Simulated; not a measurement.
# Cd4H14S4: results and run times by method

Cd4H14S4 has 22 atoms, and is taken here with a charge of −1 and with spin multiplicity 2. A run at the PBE0-D4/def2-TZVP level (392 basis functions) took 15 s, on one NVIDIA H100 GPU and 2 threads of an AMD EPYC 7R13 (Zen 3). Every run below took under a minute.

Neighbour distances include: Cd–Cd 3.06 to 3.16 Å, Cd–S 2.54 to 3.07 Å, Cd–H 1.69 to 1.90 Å, S–H 1.36 to 1.45 Å. No bond of normal length joins Cd4H12S4 and H2, which come within 2.40 Å. Single points, run with an electronic-structure code. Settings: def2-TZVP (392 functions); unrestricted; no search from other starts; core potential. Hardware for each run: one NVIDIA H100 GPU and 2 threads of an AMD EPYC 7R13 (Zen 3).

| Method | Energy (hartree) | Wall time | Notes |
| --- | --- | --- | --- |
| PBE-D4 | −2271.61544 | 8.0 s | started from an earlier run |
| CAM-B3LYP-D4 | −2272.20251 | 8.0 s | started from an earlier run |
| PBE0-D4 | −2271.70470 | 15 s |  |

No ratio to PBE-D4 is drawn for CAM-B3LYP-D4 or PBE0-D4, because of different settings or a start from an earlier run. The highest filled level lies above zero in at least one run, where the extra charge is then held only by the finite basis.

The PBE0-D4 run was launched with `dft run in.yaml --threads 2 --pin off --events-out ev --progress --plain --max-ram 20480MiB --backend cuda --devices 0, --max-vram 18GiB`.

Times are wall-clock times, each measured once on a shared host, where other jobs can slow it. Other jobs may have used the GPU too. The times of the program are those of a development build of December 2026. The results hold for the settings shown, and need not be converged.
